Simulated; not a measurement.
# C5H6N2O: results and run times by method

C5H6N2O (SMILES Nc1cc[nH]c1C=O) has 14 atoms, and is taken here as neutral and with spin multiplicity 1. A run at the CCSD(T)/def2-SVP level (142 basis functions) needed 2.0 min, on 2 threads of an Intel Xeon at 2.5 GHz (Skylake/Cascade Lake).

Neighbour distances include: C–O 1.23 Å, C–N 1.36 to 1.40 Å, C–C 1.39 to 1.43 Å, N–H 1.01 to 1.02 Å. Single points, computed with an electronic-structure code. Each run used 2 threads of an Intel Xeon at 2.5 GHz (Skylake/Cascade Lake).
- MP2 (def2-TZVPP, 332 functions; 8 frozen orbitals): 57 s; energy −378.15336 hartree, correlation energy −1.43291 hartree
- CCSD(T) (def2-SVP, 142 functions; 8 frozen orbitals): 2.0 min; energy −377.54242 hartree, correlation energy −1.24917 hartree

No ratio is drawn from the two times, since the runs differ in settings.

Another geometry was used too. Neighbour distances include: C–O 1.22 Å, C–N 1.35 to 1.38 Å, C–C 1.37 to 1.42 Å, N–H 1.01 Å. Single point, run with an electronic-structure code. Settings: def2-SVP (142 functions); no search from other starts. r²SCAN-D4 took 6.3 s on 2 threads of an Intel Xeon at 2.5 GHz (Skylake/Cascade Lake). Result: energy −378.38379 hartree, HOMO–LUMO gap 3.31 eV.

The CCSD(T)/def2-SVP run was launched with `dft run input.yaml --threads 2 --pin off --max-ram 5220MiB --events-out events.jsonl --progress --plain --runs-dir runs`.

Times are wall-clock times, each measured once on a shared host, where other jobs can slow it. The program was a development build of December 2026, and later builds may differ in speed. Unless noted, its times include a search for a lower state from other starts. Results belong to these settings; their convergence is not shown here.
